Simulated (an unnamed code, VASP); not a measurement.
# The cost of calculations on MgTl2O4

The system is a crystal of composition MgTl2O4. A relaxation of cell and atoms at the r²SCAN+rVV10 level (7 atoms, 6×6×6 k mesh) finished in 63 min in VASP, with 1 MPI rank on an Intel Xeon.

Starting cell: 7 atoms, space group I422, edges of 5.003 Å, angles of 109.5°, 109.5° and 109.3°, 13.77 Å³ per atom. Relaxation of cell and atoms, computed with VASP 6.6.1. Settings: plane waves to 660 eV with PAW (Mg, O, Tl_d); a 6×6×6 k mesh; no spin polarisation. r²SCAN+rVV10 took 63 min with 1 MPI rank on an Intel Xeon. Result: relaxed volume 13.53 Å³/atom, gap 0.06 eV.

The time of r²SCAN+rVV10 includes a first relaxation with PBE, which took 17 min.

Starting cell: 7 atoms, space group I422, edges of 5.247 Å, angles of 104°, 104° and 121.1°, 15.39 Å³ per atom. Relaxation of cell and atoms, computed with the unnamed code. Settings: plane waves to 420 eV with PAW; a 6×6×6 k mesh; no spin polarisation; PBEsol. Result: relaxed volume 13.77 Å³/atom, gap 0.06 eV.

Each step of the r²SCAN+rVV10 run was launched with `mpirun -np 1 vasp_std > vasp.out`.

Each time is the wall time of a single run on a shared host, where other jobs can slow it. Gaps are read on the k mesh, which can miss the band edges. Results belong to these settings; their convergence is not shown here.
